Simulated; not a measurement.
# The cost of calculations on Cu8In3Ga5S16

The system is a periodic cell of composition Cu8In3Ga5S16. A run at the HSE06 level (64 atoms, 1×1×1 k mesh) took 32 s, on one NVIDIA GB300 GPU and 8 threads of an Arm Neoverse V2. Every run below took under a minute.

Cell: 64 atoms, space group P1, edges of 10.706, 10.703 and 10.710 Å, angles of 90°, 19.18 Å³ per atom. Single points with forces, populations and analysis of states, computed with an electronic-structure code. Settings: a 1×1×1 k mesh; no spin polarisation. Each run used one NVIDIA GB300 GPU and 8 threads of an Arm Neoverse V2.

| Method | Basis | Gap (eV) | Largest force (eV/Å) | Wall time |
| --- | --- | --- | --- | --- |
| r²SCAN | PAW, 500 eV | 0.86 | 0.404 | 5.3 s |
| HSE06 | PAW, 420 eV | 1.76 | 0.691 | 32 s |

No ratio is drawn from the two times, since the runs differ in settings.

The HSE06 run was launched with `dft run in.yaml --threads 8 --pin off --max-ram 118750MiB --runs-dir r --events-out ev --progress --plain --backend cuda --devices 0,`.

Each time is the wall time of a single run on a shared host, where other jobs can slow it. Other jobs may have used the GPU too. The times of the program are those of a development build of December 2026. Gaps are read on the k mesh, which can miss the band edges. The results hold for the settings shown, and need not be converged.
